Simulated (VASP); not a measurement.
The cost of calculations on Sc2MnSe4

The system is a crystal of composition Sc2MnSe4. A run at the r²SCAN level (14 atoms, 6×6×6 k mesh) needed 34 min in VASP, with 1 MPI rank on an AMD EPYC (Zen 5).

Cell: 14 atoms, space group Fd-3m, edges of 7.377 Å, angles of 60°, 20.27 Å³ per atom. Single point with forces, stress and populations, computed with VASP 6.6.1. Settings: plane waves to 500 eV with PAW (Mn_pv, Sc_sv, Se); a 4×4×4 k mesh; spin-polarised. LDA took 10 min with 1 MPI rank on an AMD EPYC (Zen 5). Result: gap 0.34 eV, pressure 10.3 GPa, largest force 0.080 eV/Å.

Another cell: 14 atoms, space group Fd-3m, edges of 7.781 Å, angles of 60°, 23.79 Å³ per atom. Single point with forces and stress, run with VASP 6.6.1. Settings: plane waves to 550 eV with PAW (Mn_pv, Sc_sv, Se); a 6×6×6 k mesh; no spin polarisation. r²SCAN took 34 min with 1 MPI rank on an AMD EPYC (Zen 5). Result: no gap, pressure −0.6 GPa, largest force 1.385 eV/Å.

The forces show that the atoms are well away from equilibrium. The time of r²SCAN includes a first step with PBE, which took 9.9 min.

Each step of the r²SCAN run was launched with:
    mpirun -np 1 vasp_std > vasp.out

Times are wall-clock times, each measured once on a host shared with other jobs, which makes it rough. Gaps are read on the k mesh, which can miss the band edges. The results hold for the settings shown, and need not be converged.
